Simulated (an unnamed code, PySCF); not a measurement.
How long does CCSD(T) take for SnF3?

SnF3 has 4 atoms, and is taken here with a charge of −1 and with spin multiplicity 1. A run at the CCSD(T)/def2-TZVPPD level (176 basis functions) took 55 s in the unnamed code, on 4 threads of an Arm Neoverse V1, building on an earlier run.

Neighbour distances: Sn–F 2.00 Å. Single points, computed with the unnamed code. Settings: no search from other starts. Hardware for each run: 4 threads of an Arm Neoverse V1.

Method      Basis                        Energy (hartree)  Correlation energy (hartree)  HOMO–LUMO gap (eV)  Wall time  Notes
PBE-D4      def2-TZVPD (176 functions)   −513.91638        –                             4.69                1.1 s      core potential; started from an earlier run
B97M-V      def2-TZVPD (176 functions)   −514.07955        –                             4.85                3.7 s      core potential; started from an earlier run
r²SCAN-D4   def2-TZVPD (176 functions)   −514.15201        –                             5.36                2.0 s      core potential; started from an earlier run
HF          STO-3G (42 functions)        −6257.27698       –                             14.98               0.20 s
B3LYP-D4    def2-TZVPD (176 functions)   −514.27456        –                             6.02                1.6 s      core potential; started from an earlier run
HSE06-D4    def2-TZVPD (176 functions)   −513.89526        –                             5.64                1.6 s      core potential; started from an earlier run
r²SCAN0-D4  def2-TZVPD (176 functions)   −514.07464        –                             6.85                2.5 s      core potential; started from an earlier run
B2PLYP      def2-TZVPD (176 functions)   −513.83567        –                             –                   2.7 s      7 frozen orbitals; core potential; started from an earlier run
MP2         def2-TZVPD (176 functions)   −513.09000        −1.09741                      –                   1.6 s      7 frozen orbitals; core potential; started from an earlier run
RPA@PBE     def2-TZVPD (176 functions)   −513.50540        −1.58267                      –                   2.8 s      7 frozen orbitals; core potential; started from an earlier run
CCSD(T)     def2-TZVPPD (176 functions)  −513.10904        −1.11645                      –                   55 s       7 frozen orbitals; core potential; started from an earlier run

No ratio to PBE-D4/def2-TZVPD is drawn for the higher levels, because of different settings or a start from an earlier run. The highest filled level lies above zero in at least one run, where the extra charge is then held only by the finite basis.

Another geometry was used too. Neighbour distances: Sn–F 2.26 Å. Single points, computed with PySCF 2.14.0. Settings: STO-3G (42 functions). Each one ran with 1 thread of an Arm Neoverse V1.

Method    Energy (hartree)  Correlation energy (hartree)  HOMO–LUMO gap (eV)  Notes
PBE       −6259.39150       –                             1.91
r²SCAN    −6260.39534       –                             2.18
PBE0      −6259.75340       –                             3.78
B2PLYP    −6259.45430       –                             –                   21 frozen orbitals
MP2       −6257.20439       −0.09329                      –                   21 frozen orbitals
CISD      −6257.23540       −0.12430                      –                   21 frozen orbitals
CCSD(T)   −6257.25146       −0.14036                      –                   21 frozen orbitals
CCSDT(Q)  −6257.25318       −0.14208                      –                   21 frozen orbitals

The highest filled level lies above zero in at least one run, where the extra charge is then held only by the finite basis. CCSDT(Q) lies 1.72 millihartree below CCSD(T).

The CCSD(T)/def2-TZVPPD run was launched with:
    dft run in.yaml --threads 4 --pin off --events-out ev --progress --plain --max-ram 3916MiB

Each time is the wall time of a single run on a host shared with other jobs, which makes it rough. The unnamed code was a development build of December 2026, and later builds may differ in speed. The results hold for the settings shown, and need not be converged.
